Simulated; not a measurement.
# The cost of calculations on C4H7I

C4H7I (SMILES CC1(I)CC1) has 12 atoms, and is taken here as neutral and with spin multiplicity 1. A run at the CCSD(T)/def2-TZVPP level (272 basis functions) took 16 min, on 4 threads of an AMD EPYC.

Neighbour distances: C–I 2.13 Å, C–C 1.49 to 1.50 Å, C–H 1.08 to 1.09 Å. Single points, run with an electronic-structure code. Settings: core potential. Each one ran with 4 threads of an AMD EPYC.

| Method | Basis | Energy (hartree) | Correlation energy (hartree) | HOMO–LUMO gap (eV) | Dipole (D) | Wall time | Notes |
| --- | --- | --- | --- | --- | --- | --- | --- |
| PBE-D4 | def2-TZVPP (272 functions) | −454.15489 | – | 4.19 | 1.93 | 16 s | also forces |
| r²SCAN-D4 | def2-TZVPP (272 functions) | −454.39595 | – | 4.65 | 2.06 | 26 s | also forces |
| PBE0-D4 | def2-TZVPP (272 functions) | −454.20560 | – | 6.24 | – | 20 s |  |
| ωB97M-V | def2-TZVPP (272 functions) | −454.27401 | – | 10.35 | 1.90 | 65 s | also forces |
| ωB97X-V | def2-TZVPP (272 functions) | −454.32269 | – | 10.62 | – | 38 s |  |
| B2PLYP | def2-TZVPP (272 functions) | −454.05692 | – | – | – | 47 s | 8 frozen orbitals |
| MP2 | def2-QZVPP (520 functions) | −453.63485 | −1.39761 | – | – | 2.3 min | 8 frozen orbitals |
| CCSD(T) | def2-TZVPP (272 functions) | −453.45805 | −1.22919 | – | – | 16 min | 8 frozen orbitals |

No ratio to PBE-D4/def2-TZVPP is drawn for the higher levels, because of different settings or possibly different loads on the hosts.

The CCSD(T)/def2-TZVPP run was launched with `dft run in.yaml --threads 4 --pin off --events-out ev --progress --plain --max-ram 10444MiB`.

Each time is the wall time of a single run on a host shared with other jobs, which makes it rough. The times of the program are those of a development build of December 2026. Unless noted, its times include a search for a lower state from other starts. Results belong to these settings; their convergence is not shown here.
